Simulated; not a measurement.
C3H10InN at 3 levels of theory: results, times and hardware

C3H10InN has 15 atoms, and is taken here as neutral and with spin multiplicity 1. A run at the CCSD(T)/def2-SVP level (132 basis functions) took 38 s, on 2 threads of an Arm Neoverse V2. Every run below took under a minute.

Neighbour distances include: In–N 2.45 Å, In–C 2.22 Å, C–N 1.49 Å, C–C 1.52 to 1.53 Å. Single points, run with an electronic-structure code. Settings: core potential. Each run used 2 threads of an Arm Neoverse V2.

Method   Basis                       Energy (hartree)  Correlation energy (hartree)  Wall time  Notes
MP2      def2-TZVPP (314 functions)  −364.17307        −1.05138                      14 s       8 frozen orbitals
CCSD(T)  def2-SVP (132 functions)    −363.72062        −0.79757                      38 s       8 frozen orbitals

No cost ratio is given, since the runs differ in settings.

Another geometry was used too. Neighbour distances include: In–N 2.45 Å, In–C 2.23 Å, C–N 1.48 Å, C–C 1.52 Å. Single point, run with an electronic-structure code. Settings: def2-SVP (132 functions); no search from other starts; core potential. r²SCAN-D4 took 3.6 s on 2 threads of an Arm Neoverse V2. Result: energy −365.02620 hartree, HOMO–LUMO gap 5.27 eV.

The CCSD(T)/def2-SVP run was launched with:
    dft run input.yaml --threads 2 --pin off --max-ram 6090MiB --events-out events.jsonl --progress --plain --runs-dir runs

Each time is the wall time of a single run on a host shared with other jobs, which makes it rough. The times of the program are those of a development build of December 2026. Unless noted, its times include a search for a lower state from other starts. The results hold for the settings shown, and need not be converged.
